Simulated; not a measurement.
# Timings for SnSiNH7O: HF and r²SCAN

SnSiNH7O (SMILES [NH3+][SnH-][SiH2]O) has 11 atoms, and is taken here as neutral and with spin multiplicity 1. A run at the r²SCAN-D4/def2-SVP level (107 basis functions) needed 1.7 s, on 2 threads of an Arm Neoverse V2.

Neighbour distances include: Sn–Si 2.61 Å, Sn–N 2.44 Å, Si–O 1.64 Å, Sn–H 1.80 Å. Single points, computed with an electronic-structure code. Each run used 2 threads of an Arm Neoverse V2.
- r²SCAN-D4 (def2-SVP, 107 functions; no search from other starts; core potential): 1.7 s; energy −637.79515 hartree
- HF (STO-3G, 53 functions): 0.38 s; energy −6380.52648 hartree

No cost ratio is given, since the runs differ in settings.

The r²SCAN-D4/def2-SVP run was launched with `dft run input.yaml --threads 2 --pin off --max-ram 4350MiB --events-out events.jsonl --progress --plain --runs-dir runs`.

Times are wall-clock times, each measured once on a shared host, where other jobs can slow it. The program was a development build of December 2026, and later builds may differ in speed. Unless noted, its times include a search for a lower state from other starts. The results hold for the settings shown, and need not be converged.
